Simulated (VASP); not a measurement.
# RuTe2 at 2 levels of theory: results, times and hardware

The system is a crystal of composition RuTe2. A run at the r²SCAN level (3 atoms, 5×5×4 k mesh) took 6.7 min in VASP, with 1 MPI rank on an Intel Xeon Platinum 8375C (Ice Lake).

Cell: 3 atoms, space group C2/m, edges of 4.121, 4.121 and 4.954 Å, angles of 90°, 90° and 63°, 24.99 Å³ per atom. Single points with forces, stress and populations, computed with VASP 6.6.1. Settings: plane waves to 520 eV with PAW (Ru_pv, Te); a 5×5×4 k mesh; spin-polarised.
- PBE+U (U = 6 eV on Ru; total moment held): 3.5 min with 1 MPI rank on an Intel Xeon Platinum 8488C (Sapphire Rapids); pressure 4.1 GPa, largest force 0.806 eV/Å, net moment 2.00 μB
- r²SCAN (also fields on a grid): 6.7 min with 1 MPI rank on an Intel Xeon Platinum 8375C (Ice Lake); no gap, pressure −4.9 GPa, largest force 1.696 eV/Å, net moment 0.73 μB

No cost ratio is given, since the runs differ in hardware and settings. The forces show that the atoms are well away from equilibrium.

The r²SCAN run was launched with `mpirun -np 1 vasp_std > vasp.out`.

Times are wall-clock times, each measured once on a host shared with other jobs, which makes it rough. The results hold for the settings shown, and need not be converged.
